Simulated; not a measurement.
# The cost of calculations on CH5NO2W

CH5NO2W has 10 atoms, and is taken here as neutral and with spin multiplicity 1. A run at the CCSD(T)/def2-SVP level (113 basis functions) needed 29 s, on 2 threads of an Arm Neoverse V2.

Neighbour distances include: W–O 1.69 to 1.93 Å, W–N 1.94 Å, W–C 2.08 Å, C–O 1.37 Å. Single points, computed with an electronic-structure code. Settings: core potential. Hardware for each run: 2 threads of an Arm Neoverse V2.
- MP2 (def2-TZVPP, 250 functions; 4 frozen orbitals): 7.5 s; energy −312.88654 hartree, correlation energy −1.38420 hartree
- CCSD(T) (def2-SVP, 113 functions; 4 frozen orbitals): 29 s; energy −312.26737 hartree, correlation energy −1.10433 hartree

No cost ratio is given, since the runs differ in settings.

The CCSD(T)/def2-SVP run was launched with `dft run input.yaml --threads 2 --pin off --max-ram 5220MiB --events-out events.jsonl --progress --plain --runs-dir runs`.

Each time is the wall time of a single run on a host shared with other jobs, which makes it rough. The times of the program are those of a development build of December 2026. Unless noted, its times include a search for a lower state from other starts. The results hold for the settings shown, and need not be converged.
